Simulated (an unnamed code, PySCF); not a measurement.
# What PBE and CCSD(T) cost for CH4BClO

CH4BClO has 8 atoms, and is taken here as neutral and with spin multiplicity 1. A run at the CCSD(T)/def2-TZVPP level (191 basis functions) needed 64 s in the unnamed code, on 2 threads of an Arm Neoverse V2.

Neighbour distances include: B–Cl 1.79 Å, B–O 1.35 Å, B–C 1.56 Å, O–H 0.96 Å. Single points, run with the unnamed code. Each one ran with 2 threads of an Arm Neoverse V2.

| Method | Basis | Energy (hartree) | Correlation energy (hartree) | HOMO–LUMO gap (eV) | Wall time | Notes |
| --- | --- | --- | --- | --- | --- | --- |
| LDA | def2-TZVPP (191 functions) | −598.28138 | – | – | 1.2 s |  |
| PBE-D4 | def2-TZVPP (191 functions) | −600.60879 | – | – | 2.1 s |  |
| B97M-V | def2-TZVPP (191 functions) | −600.84489 | – | – | 9.5 s |  |
| r²SCAN-D4 | def2-TZVPP (191 functions) | −600.86492 | – | – | 4.6 s |  |
| HF | STO-3G (28 functions) | −592.64454 | – | – | 0.10 s |  |
| B3LYP-D4 | def2-TZVPP (191 functions) | −601.00374 | – | – | 3.1 s |  |
| PBE0-D4 | def2-TZVPP (191 functions) | −600.65975 | – | 9.07 | 2.9 s |  |
| ωB97M-V | def2-TZVPP (191 functions) | −600.89210 | – | – | 9.0 s |  |
| PBE-QIDH | def2-TZVPP (191 functions) | −600.55461 | – | – | 4.9 s | 8 frozen orbitals |
| MP2 | def2-QZVPP (361 functions) | −600.21186 | −0.76096 | – | 17 s | 8 frozen orbitals |
| RPA@PBE | def2-TZVPP (191 functions) | −600.53347 | −1.14347 | – | 4.9 s | 8 frozen orbitals |
| CCSD(T) | def2-TZVPP (191 functions) | −600.20004 | −0.76840 | – | 64 s | 8 frozen orbitals |

On like hardware and at like settings, PBE-QIDH/def2-TZVPP took about 2.3 times as long as PBE-D4/def2-TZVPP, RPA@PBE/def2-TZVPP about 2.3 times and CCSD(T)/def2-TZVPP about 30 times. No ratio to PBE-D4/def2-TZVPP is drawn for MP2/def2-QZVPP, since the runs differ in settings.

Another geometry was used too. Neighbour distances include: B–Cl 1.77 Å, B–O 1.35 Å, B–C 1.57 Å, O–H 0.96 Å. NMR calculations, computed with PySCF 2.14.0 (with in-house routines). Settings: pcSseg-2 (207 functions); density fitting. Each one ran with 1 thread of an Arm Neoverse V2.

| Method | Mean C shielding (ppm) | Mean H shielding (ppm) | HOMO–LUMO gap (eV) |
| --- | --- | --- | --- |
| PBE | 171.9 | 29.38 | 6.40 |
| PBE0 | 176.4 | 29.48 | 8.85 |

The CCSD(T)/def2-TZVPP run was launched with `dft run in.yaml --threads 2 --pin off --events-out ev --progress --plain --max-ram 4352MiB`.

Times are wall-clock times, each measured once on a host shared with other jobs, which makes it rough. The times of the unnamed code are those of a development build of December 2026. Unless noted, its times include a search for a lower state from other starts. The results hold for the settings shown, and need not be converged.
